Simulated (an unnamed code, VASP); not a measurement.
Si19C16H36: results and run times by method

The system is a periodic cell of composition Si19C16H36. A run at the HSE06 level (71 atoms, 1×1×1 k mesh) needed 2.8 min in the unnamed code, on one NVIDIA H100 GPU and 2 threads of an AMD EPYC 7R13 (Zen 3).

Cell: 71 atoms, edges of 20.400 Å, angles of 90°. Single points with forces, populations and analysis of states, computed with the unnamed code. Settings: plane waves to 420 eV with PAW; a 1×1×1 k mesh; no spin polarisation. Each one ran with one NVIDIA H100 GPU and 2 threads of an AMD EPYC 7R13 (Zen 3).

Method  Gap (eV)  Largest force (eV/Å)  Wall time
HSE06   5.59      0.313                 2.8 min
PBE0    6.34      0.317                 2.8 min

No ratio is drawn from the two times, because of a GPU on a shared host.

The cell is the same as above. Single point with forces, stress and fields on a grid, computed with VASP 6.6.1. Settings: plane waves to 520 eV with PAW (C, H, Si); a 1×1×1 k mesh; no spin polarisation. PBEsol result: gap 4.35 eV, largest force 0.054 eV/Å.

The HSE06 run was launched with:
    dft run in.yaml --threads 2 --pin off --max-ram 30400MiB --runs-dir r --events-out ev --progress --plain --backend cuda --devices 0, --max-vram 18GiB

Times are wall-clock times, each measured once on a host shared with other jobs, which makes it rough. Other jobs may have used the GPU too. The unnamed code was a development build of December 2026, and later builds may differ in speed. Gaps lie between the cell's highest filled and lowest empty level on the k mesh. Results belong to these settings; their convergence is not shown here.
